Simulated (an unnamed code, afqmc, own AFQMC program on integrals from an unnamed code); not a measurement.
# SiNH: results and run times by method

SiNH has 3 atoms, and is taken here with a charge of −1 and with spin multiplicity 2. A run at the CCSD(T)/def2-QZVPPD level (172 basis functions) finished in 31 s in the unnamed code, on one NVIDIA H100 GPU and 1 thread of an AMD EPYC 7R13 (Zen 3).

Neighbour distances: Si–N 1.70 Å, N–H 1.02 Å. Single points, run with the unnamed code. Settings: unrestricted.

| Method | Basis | Energy (hartree) | Correlation energy (hartree) | Wall time | Hardware | Notes |
| --- | --- | --- | --- | --- | --- | --- |
| PBE | def2-TZVPD (89 functions) | −344.63446 | – | 2.5 s | 1 thread, AMD EPYC 7R13 (Zen 3) |  |
| r²SCAN | def2-TZVPD (89 functions) | −344.78363 | – | 5.5 s | 1 thread, AMD EPYC 7R13 (Zen 3) |  |
| B3LYP | def2-TZVPD (89 functions) | −344.86476 | – | 1.7 s | 1 thread, AMD EPYC 7R13 (Zen 3) |  |
| PBE0 | def2-TZVPD (89 functions) | −344.65285 | – | 1.6 s | 1 thread, AMD EPYC 7R13 (Zen 3) |  |
| ωB97M-V | def2-TZVPD (89 functions) | −344.80147 | – | 11 s | 1 thread, AMD EPYC 7R13 (Zen 3) |  |
| B2PLYP | def2-TZVPD (89 functions) | −344.68078 | – | 3.3 s | 1 thread, AMD EPYC 7R13 (Zen 3) | 6 frozen orbitals |
| CCSD(T) | def2-TZVPPD (102 functions) | −344.28991 | −0.35021 | 38 s | 1 × NVIDIA H100 + 1 thread, AMD EPYC 7R13 (Zen 3) | 6 frozen orbitals |
| CCSD(T) | def2-QZVPPD (172 functions) | −344.32106 | −0.36858 | 31 s | 1 × NVIDIA H100 + 1 thread, AMD EPYC 7R13 (Zen 3) | 6 frozen orbitals |
| CCSDT(Q) | aug-cc-pVDZ (59 functions) | −344.22872 | −0.30819 | 94 s | 1 × NVIDIA H100 + 1 thread, AMD EPYC 7R13 (Zen 3) | 6 frozen orbitals |

No ratio to PBE/def2-TZVPD is drawn for the higher levels, because of different hardware or settings or searches for a lower state. The highest filled level lies above zero in at least one run, where the extra charge is then held only by the finite basis. ⟨S²⟩ of the unrestricted determinant reaches 1.03, against 0.75 for a pure spin state. The T1 diagnostic reaches 0.071, so coupled cluster is less dependable here than usual.

The geometry is the same as above. Single point, computed with afqmc (an in-house AFQMC program). Settings: aug-cc-pVDZ (59 functions); unrestricted; 11 correlated electrons; integrals made beforehand. AFQMC/CISD (phaseless, with the CISD trial state; statistical error 0.24 millihartree) result: energy −344.22756 hartree.

The CCSD(T)/def2-QZVPPD run was launched with `dft run in.yaml --threads 1 --pin off --events-out ev --progress --plain --max-ram 16896MiB --backend cuda --devices 0, --max-vram 18GiB`.

Times are wall-clock times, each measured once on a shared host, where other jobs can slow it. Other jobs may have used the GPU too. The unnamed code was a development build of December 2026, and later builds may differ in speed. Unless noted, its times include a search for a lower state from other starts. Results belong to these settings; their convergence is not shown here.
